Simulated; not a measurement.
# What BLYP and CCSD(T) cost for CH8ClPSi2

CH8ClPSi2 (SMILES [SiH3]C(Cl)[SiH2]P) has 13 atoms, and is taken here as neutral and with spin multiplicity 1. A run at the CCSD(T)/def2-TZVPP level (311 basis functions) needed 15 min, on 4 threads of an Arm Neoverse V2.

Neighbour distances include: Si–P 2.25 Å, C–Cl 1.80 Å, Si–C 1.89 Å, P–H 1.42 Å. Single points, computed with an electronic-structure code. Each run used 4 threads of an Arm Neoverse V2.

| Method | Basis | Energy (hartree) | Correlation energy (hartree) | HOMO–LUMO gap (eV) | Dipole (D) | Wall time | Notes |
| --- | --- | --- | --- | --- | --- | --- | --- |
| BLYP-D4 | def2-TZVPP (311 functions) | −1423.49306 | – | 5.18 | – | 3.3 s |  |
| revPBE-D4 | def2-TZVPP (311 functions) | −1423.26620 | – | 5.22 | – | 3.4 s |  |
| B97M-V | def2-TZVPP (311 functions) | −1423.16265 | – | 5.74 | – | 15 s |  |
| r²SCAN-D4 | def2-TZVPP (311 functions) | −1423.38113 | – | 5.66 | 1.33 | 8.0 s | also forces |
| CAM-B3LYP-D4 | def2-TZVPP (311 functions) | −1423.53054 | – | 9.62 | – | 7.0 s |  |
| HSE06-D4 | def2-TZVPP (311 functions) | −1422.91677 | – | 6.49 | – | 6.5 s |  |
| PBE0-D4 | def2-TZVPP (311 functions) | −1422.94852 | – | 7.27 | – | 6.0 s |  |
| B2PLYP | def2-TZVPP (311 functions) | −1422.97229 | – | – | – | 9.5 s | 21 frozen orbitals |
| MP2 | def2-QZVPP (577 functions) | −1421.56847 | −0.83702 | – | – | 38 s | 21 frozen orbitals |
| RPA@PBE | def2-TZVPP (311 functions) | −1422.01628 | −1.40035 | – | – | 8.0 s | 21 frozen orbitals |
| CCSD(T) | def2-TZVPP (311 functions) | −1421.58229 | −0.89319 | – | – | 15 min | 21 frozen orbitals |

On like hardware and at like settings, B2PLYP/def2-TZVPP took about 2.9 times as long as BLYP-D4/def2-TZVPP, RPA@PBE/def2-TZVPP about 2.4 times and CCSD(T)/def2-TZVPP about 270 times. No ratio to BLYP-D4/def2-TZVPP is drawn for r²SCAN-D4/def2-TZVPP or MP2/def2-QZVPP, since the runs differ in settings.

The CCSD(T)/def2-TZVPP run was launched with `dft run in.yaml --threads 4 --pin off --events-out ev --progress --plain --max-ram 10444MiB`.

Each time is the wall time of a single run on a host shared with other jobs, which makes it rough. The times of the program are those of a development build of December 2026. Unless noted, its times include a search for a lower state from other starts. Results belong to these settings; their convergence is not shown here.
